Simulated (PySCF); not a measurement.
# The cost of calculations on C6H8F2O

C6H8F2O (SMILES COC1CC(F)=C(F)C1) has 17 atoms, and is taken here as neutral and with spin multiplicity 1. A run at the B3LYP/def2-SVP level (166 basis functions) took 31 s in PySCF, on 1 thread of an Intel Xeon at 2.5 GHz. Every run below took under five minutes.

Neighbour distances: C–F 1.34 Å, C–O 1.41 Å, C–C 1.32 to 1.55 Å, C–H 1.09 to 1.10 Å. NMR calculation with field gradients, run with PySCF 2.14.0 (with in-house routines). Settings: pcSseg-1 (193 functions); density fitting; continuum solvent, benzene. B97-2 took 92 s on 1 thread of an Intel Xeon at 2.5 GHz. Result: mean C shielding 103.9 ppm, mean H shielding 28.58 ppm, HOMO–LUMO gap 7.50 eV.

The geometry is the same as above. Single point, run with PySCF 2.14.0 (with in-house routines). Settings: def2-SVP (166 functions); density fitting; continuum solvent, benzene. B3LYP took 31 s on 1 thread of an Intel Xeon at 2.5 GHz. Result: energy −507.93239 hartree, HOMO–LUMO gap 7.36 eV, dipole 3.26 D.

Times are wall-clock times, each measured once on a host shared with other jobs, which makes it rough. The results hold for the settings shown, and need not be converged.
